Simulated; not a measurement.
The cost of calculations on Cs2Se

The system is a periodic cell of composition Cs2Se. A run at the HSE06 level (6 atoms, 6×6×2 k mesh) took 6.9 min, on 4 threads of an Arm Neoverse V2.

Cell: 6 atoms, edges of 6.035, 6.035 and 7.957 Å, angles of 90°, 90° and 120.1°, 41.79 Å³ per atom. Single points with forces, stress and bands on a path, run with an electronic-structure code. Settings: no spin polarisation. Each one ran with 4 threads of an Arm Neoverse V2.

Method  Basis        k mesh  Gap (eV)  Pressure (GPa)  Wall time  Notes
PBE     PAW, 420 eV  6×6×4   1.95      0.5             11 s       also fields on a grid
r²SCAN  PAW, 500 eV  6×6×4   2.51      0.0             12 s
HSE06   PAW, 420 eV  6×6×2   2.81      0.2             6.9 min
PBE0    PAW, 420 eV  6×6×2   3.48      0.1             6.9 min

No ratio to PBE is drawn for r²SCAN, HSE06 or PBE0, since the runs differ in settings.

Starting cell: 6 atoms, edges of 6.069, 6.069 and 8.216 Å, angles of 90°, 90° and 120.2°, 43.58 Å³ per atom. Relaxations of cell and atoms, computed with an electronic-structure code. Settings: a 6×6×4 k mesh; no spin polarisation. Each one ran with 4 threads of an Arm Neoverse V2.

Method  Basis        Relaxed volume (Å³/atom)  Gap (eV)  Wall time  Notes
LDA     PAW, 420 eV  36.88                     2.01      25 s
r²SCAN  PAW, 500 eV  41.79                     2.51      50 s       also fields on a grid

No ratio is drawn from the two times, since the runs differ in settings.

The HSE06 run was launched with:
    dft run input.yaml --threads 4 --pin off --max-ram 5529MiB --backend cpu --events-out ev --progress --plain --runs-dir out

Times are wall-clock times, each measured once on a shared host, where other jobs can slow it. The times of the program are those of a development build of December 2026. Gaps are read on the k mesh, which can miss the band edges. Results belong to these settings; their convergence is not shown here.
